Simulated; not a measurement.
# LiSiH3Cl: results and run times by method

LiSiH3Cl (SMILES [Li+].[SiH3]Cl) has 6 atoms, and is taken here with a charge of +1 and with spin multiplicity 1. A run at the CCSD(T)/def2-TZVPPD level (172 basis functions) took 12 s, on 2 threads of an Intel Xeon Platinum 8488C (Sapphire Rapids). Every run below took under a minute.

Neighbour distances: Si–Cl 2.15 Å, Si–H 1.47 Å. No bond of normal length joins Li and SiH3Cl, which come within 3.28 Å. Single points, computed with an electronic-structure code. Settings: def2-TZVPPD (172 functions). Hardware for each run: 2 threads of an Intel Xeon Platinum 8488C (Sapphire Rapids).
- PBE-D4: 1.2 s; energy −758.48836 hartree
- r²SCAN-D4: 2.4 s; energy −758.79639 hartree
- B3LYP-D4: 1.9 s; energy −758.91040 hartree
- PBE0-D4: 1.6 s; energy −758.56307 hartree, HOMO–LUMO gap 6.62 eV
- ωB97M-V: 4.5 s; energy −758.79653 hartree
- CCSD(T) (10 frozen orbitals): 12 s; energy −757.90942 hartree, correlation energy −0.40690 hartree

On like hardware and at like settings, r²SCAN-D4 took about 1.9 times as long as PBE-D4, ωB97M-V about 3.6 times and CCSD(T) about 9.2 times.

The CCSD(T) run was launched with `dft run in.yaml --threads 2 --pin off --events-out ev --progress --plain --max-ram 5222MiB`.

Times are wall-clock times, each measured once on a host shared with other jobs, which makes it rough. The times of the program are those of a development build of December 2026. Unless noted, its times include a search for a lower state from other starts. Results belong to these settings; their convergence is not shown here.
